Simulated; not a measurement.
# The cost of calculations on Cs2PtH6

The system is a crystal of composition Cs2PtH6. A relaxation of cell and atoms at the r²SCAN level (9 atoms, 6×6×6 k mesh) needed 38 s, on 1 thread of an Arm Neoverse V1. Every run below took under a minute.

Starting cell: 9 atoms, space group Fm-3m, edges of 6.344 Å, angles of 60°, 20.06 Å³ per atom. Relaxations of cell and atoms, run with an electronic-structure code. Settings: no spin polarisation.
- PBE (plane waves to 420 eV with PAW; 6×6×6 mesh): 26 s on 1 thread of an AMD EPYC 7R43 (Zen 3); relaxed volume 20.74 Å³/atom, gap 3.93 eV
- PBEsol (plane waves to 420 eV with PAW; 4×4×4 mesh; also fields on a grid): 4.1 s on 4 threads of an Intel Xeon Platinum 8488C (Sapphire Rapids); relaxed volume 19.32 Å³/atom, gap 3.78 eV
- r²SCAN (plane waves to 500 eV with PAW; 6×6×6 mesh): 38 s on 1 thread of an Arm Neoverse V1; relaxed volume 20.10 Å³/atom, gap 4.25 eV

No ratio to PBE is drawn for r²SCAN, since the runs differ in hardware and settings.

The r²SCAN run was launched with `dft run input.yaml --threads 1 --pin off --max-ram 2560MiB --backend cpu --events-out ev --progress --plain --runs-dir out`.

Times are wall-clock times, each measured once on a host shared with other jobs, which makes it rough. The program was a development build of December 2026, and later builds may differ in speed. Gaps are read on the k mesh, which can miss the band edges. The results hold for the settings shown, and need not be converged.
